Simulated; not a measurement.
# What r²SCAN and PBE0 cost for CBNSe

CBNSe (SMILES N#CB=[Se]) has 4 atoms, and is taken here as neutral and with spin multiplicity 3, which need not be its ground state. A run at the PBE0/def2-TZVPD level (168 basis functions) took 46 s, on 1 thread of an Arm Neoverse V1. Every run below took under a minute.

Neighbour distances: B–Se 1.75 Å, C–N 1.18 Å, B–C 1.49 Å. Single point, computed with an electronic-structure code. Settings: def2-TZVPD (168 functions); unrestricted. PBE0 took 46 s on 1 thread of an Arm Neoverse V1. Result: energy −2518.75370 hartree.

Another geometry was used too. Neighbour distances: B–Se 1.71 Å, C–N 1.15 Å, B–C 1.48 Å. Single point, computed with an electronic-structure code. Settings: def2-SVP (74 functions); unrestricted; no search from other starts. r²SCAN-D4 took 14 s on 1 thread of an Arm Neoverse V1. Result: energy −2518.67565 hartree.

The PBE0/def2-TZVPD run was launched with `dft run input.yaml --threads 1 --pin off --max-ram 2610MiB --events-out events.jsonl --progress --plain --runs-dir runs`.

Times are wall-clock times, each measured once on a shared host, where other jobs can slow it. The times of the program are those of a development build of December 2026. Unless noted, its times include a search for a lower state from other starts. The results hold for the settings shown, and need not be converged.
